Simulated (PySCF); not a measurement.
# How long does PBE0 take for C6H3F3?

C6H3F3 (SMILES C#CC=CC(F)=C(F)F) has 12 atoms, and is taken here as neutral and with spin multiplicity 1. A TDDFT calculation at the PBE0/def2-SVPD level (213 basis functions) took 31 s in PySCF, on 1 thread of an Arm Neoverse V1. Every run below took under a minute.

Neighbour distances: C–F 1.32 to 1.35 Å, C–C 1.20 to 1.44 Å, C–H 1.05 to 1.08 Å. TDDFT calculations with polarisability, computed with PySCF 2.14.0 (with in-house routines). Settings: density fitting. Each run used 1 thread of an Arm Neoverse V1.

| Method | Basis | Lowest singlet excitation (eV) | HOMO–LUMO gap (eV) | Wall time | Notes |
| --- | --- | --- | --- | --- | --- |
| KT3 | STO-3G (48 functions) | 4.59 | 3.12 | 7.6 s | 3 singlets and 2 triplets |
| PBE0 | def2-SVPD (213 functions) | 4.79 | 4.90 | 31 s | 6 singlets and 2 triplets |

No ratio is drawn from the two times, since the runs differ in settings.

Times are wall-clock times, each measured once on a host shared with other jobs, which makes it rough. The results hold for the settings shown, and need not be converged.
